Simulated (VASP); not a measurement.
# How long does r²SCAN take for Be5Au?

The system is a crystal of composition Be5Au. A relaxation of cell and atoms at the r²SCAN level (6 atoms, 10×10×10 k mesh) finished in 5.6 min in VASP, with 1 MPI rank on an Intel Xeon Platinum 8259CL (Cascade Lake).

Starting cell: 6 atoms, space group F-43m, edges of 4.311 Å, angles of 60°, 9.44 Å³ per atom. Relaxations of cell and atoms, run with VASP 6.6.1. Settings: plane waves to 600 eV with PAW (Au, Be); no spin polarisation.

| Method | k mesh | Relaxed volume (Å³/atom) | Gap (eV) | Wall time | Hardware |
| --- | --- | --- | --- | --- | --- |
| LDA | 5×5×5 | 9.07 | none | 46 s | 1 MPI rank, Intel Xeon Platinum 8481C (Sapphire Rapids) |
| PBEsol | 6×6×6 | 9.35 | none | 72 s | 1 MPI rank, Intel Xeon (Emerald Rapids) |
| r²SCAN | 10×10×10 | 9.46 | none | 5.6 min | 1 MPI rank, Intel Xeon Platinum 8259CL (Cascade Lake) |

No ratio to LDA is drawn for r²SCAN, since the runs differ in hardware and settings. The time of r²SCAN includes a first step with PBE, which took 42 s.

Each step of the r²SCAN run was launched with `mpirun -np 1 vasp_std > vasp.out`.

Each time is the wall time of a single run on a shared host, where other jobs can slow it. The results hold for the settings shown, and need not be converged.
